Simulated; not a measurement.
# CH7AlSi2: results and run times by method

CH7AlSi2 has 11 atoms, and is taken here as neutral and with spin multiplicity 1. A run at the r²SCAN-D4/def2-SVP level (103 basis functions) needed 1.5 s, on 2 threads of an Intel Xeon 6975P-C (Granite Rapids). Every run below took under ten seconds.

Neighbour distances include: Al–Si 2.44 to 2.66 Å, Si–C 1.86 to 2.03 Å, Si–H 1.48 to 1.49 Å, Al–H 1.57 to 1.68 Å. Single points, computed with an electronic-structure code. Each run used 2 threads of an Intel Xeon 6975P-C (Granite Rapids).

| Method | Basis | Energy (hartree) | HOMO–LUMO gap (eV) | Wall time | Notes |
| --- | --- | --- | --- | --- | --- |
| r²SCAN-D4 | def2-SVP (103 functions) | −863.23263 | 2.69 | 1.5 s | no search from other starts |
| HF | STO-3G (39 functions) | −851.56700 | – | 0.16 s |  |

No cost ratio is given, since the runs differ in settings.

The r²SCAN-D4/def2-SVP run was launched with `dft run input.yaml --threads 2 --pin off --max-ram 4350MiB --events-out events.jsonl --progress --plain --runs-dir runs`.

Each time is the wall time of a single run on a host shared with other jobs, which makes it rough. The program was a development build of December 2026, and later builds may differ in speed. Unless noted, its times include a search for a lower state from other starts. Results belong to these settings; their convergence is not shown here.
